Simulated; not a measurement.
# AlSnGeH2O: results and run times by method

AlSnGeH2O has 6 atoms, and is taken here with a charge of +1 and with spin multiplicity 1. A run at the r²SCAN-D4/def2-SVP level (100 basis functions) took 2.8 s, on 1 thread of an Intel Xeon Platinum 8375C (Ice Lake). Every run below took under ten seconds.

Neighbour distances: Al–Sn 2.85 Å, Ge–O 1.74 Å, Al–O 1.73 Å. No bond of normal length joins AlSnGeO, H and H, which come within 1.99 Å. Single points, run with an electronic-structure code. Each run used 1 thread of an Intel Xeon Platinum 8375C (Ice Lake).

| Method | Basis | Energy (hartree) | HOMO–LUMO gap (eV) | Wall time | Notes |
| --- | --- | --- | --- | --- | --- |
| r²SCAN-D4 | def2-SVP (100 functions) | −2609.50758 | 1.71 | 2.8 s | no search from other starts; core potential |
| HF | STO-3G (61 functions) | −8328.76116 | – | 1.7 s |  |

No ratio is drawn from the two times, since the runs differ in settings.

The r²SCAN-D4/def2-SVP run was launched with `dft run input.yaml --threads 1 --pin off --max-ram 2610MiB --events-out events.jsonl --progress --plain --runs-dir runs`.

Each time is the wall time of a single run on a shared host, where other jobs can slow it. The times of the program are those of a development build of December 2026. Unless noted, its times include a search for a lower state from other starts. Results belong to these settings; their convergence is not shown here.
